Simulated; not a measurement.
LaNi4Si at 2 levels of theory: results, times and hardware

The system is a periodic cell of composition LaNi4Si. A run at the r²SCAN level (24 atoms, 4×4×3 shifted k mesh) took 14 s, on 8 threads of an Intel Xeon 6975P-C (Granite Rapids). Every run below took under a minute.

Cell: 24 atoms, space group Cmmm, edges of 6.491, 6.491 and 8.185 Å, angles of 90°, 90° and 105.3°, 13.86 Å³ per atom. Single point with forces, stress and fields on a grid, run with an electronic-structure code. Settings: plane waves to 420 eV with PAW; a 4×4×4 k mesh; no spin polarisation. PBEsol took 18 s on 8 threads of an Intel Xeon Platinum 8488C (Sapphire Rapids). Result: no gap, pressure −0.1 GPa, largest force 0.017 eV/Å.

Another cell: 24 atoms, space group Cmmm, edges of 6.542, 6.542 and 8.233 Å, angles of 90°, 90° and 105.7°, 14.14 Å³ per atom. Single point with forces, stress and fields on a grid, run with an electronic-structure code. Settings: plane waves to 500 eV with PAW; a 4×4×3 shifted k mesh; no spin polarisation. r²SCAN took 14 s on 8 threads of an Intel Xeon 6975P-C (Granite Rapids). Result: no gap, pressure 0.0 GPa, largest force 0.011 eV/Å.

The r²SCAN run was launched with:
    dft run input.yaml --threads 8 --pin off --max-ram 14336MiB --backend cpu --events-out ev --progress --plain --runs-dir out

Times are wall-clock times, each measured once on a shared host, where other jobs can slow it. The program was a development build of December 2026, and later builds may differ in speed. Results belong to these settings; their convergence is not shown here.
